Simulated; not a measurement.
# CuF2 at 4 levels of theory: results, times and hardware

CuF2 has 3 atoms, and is taken here with a charge of +1 and with spin multiplicity 3, which need not be its ground state. A run at the CCSD(T)/def2-TZVPP level (126 basis functions) needed 19 s, on 4 threads of an Arm Neoverse V1, building on an earlier run. Every run below took under a minute.

Neighbour distances: Cu–F 1.74 Å. Single points, computed with an electronic-structure code. Settings: unrestricted. Each run used 4 threads of an Arm Neoverse V1.
- PBE-D4 (def2-TZVP, 107 functions; no search from other starts; started from an earlier run): 7.0 s; energy −1839.43432 hartree
- r²SCAN-D4 (def2-TZVP, 107 functions; no search from other starts; started from an earlier run): 7.5 s; energy −1839.76197 hartree
- PBE0-D4 (def2-TZVP, 107 functions): 16 s; energy −1839.39866 hartree
- CCSD(T) (def2-TZVPP, 126 functions; 11 frozen orbitals; no search from other starts; started from an earlier run): 19 s; energy −1838.39422 hartree, correlation energy −0.86360 hartree

No ratio to PBE-D4/def2-TZVP is drawn for r²SCAN-D4/def2-TZVP, PBE0-D4/def2-TZVP or CCSD(T)/def2-TZVPP, because of different settings or a start from an earlier run. The T1 diagnostic reaches 0.062, so coupled cluster is less dependable here than usual.

The CCSD(T)/def2-TZVPP run was launched with `dft run in.yaml --threads 4 --pin off --events-out ev --progress --plain --max-ram 3916MiB`.

Times are wall-clock times, each measured once on a shared host, where other jobs can slow it. The times of the program are those of a development build of December 2026. Unless noted, its times include a search for a lower state from other starts. Results belong to these settings; their convergence is not shown here.
